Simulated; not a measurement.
# What PBE and PBE0 cost for Ga3H7O8

Ga3H7O8 has 18 atoms, and is taken here with a charge of −1 and with spin multiplicity 2. A run at the PBE0-D4/def2-SVP level (243 basis functions) took 31 s, on 4 threads of an Arm Neoverse V1. Every run below took under a minute.

Neighbour distances include: Ga–Ga 2.90 Å, Ga–O 1.77 to 2.04 Å, O–O 1.53 Å, Ga–H 1.55 Å. Single points, run with an electronic-structure code. Settings: def2-SVP (243 functions); unrestricted; no search from other starts. Each one ran with 4 threads of an Arm Neoverse V1.

| Method | Energy (hartree) | Wall time | Notes |
| --- | --- | --- | --- |
| PBE-D4 | −6378.08907 | 14 s | started from an earlier run |
| revPBE-D4 | −6378.98534 | 13 s | started from an earlier run |
| PBE0-D4 | −6378.18143 | 31 s |  |

No ratio to PBE-D4 is drawn for PBE0-D4, since the runs differ in settings. The highest filled level lies above zero in at least one run, where the extra charge is then held only by the finite basis.

The PBE0-D4 run was launched with `dft run in.yaml --threads 4 --pin off --events-out ev --progress --plain --max-ram 6963MiB`.

Times are wall-clock times, each measured once on a host shared with other jobs, which makes it rough. The times of the program are those of a development build of December 2026. The results hold for the settings shown, and need not be converged.
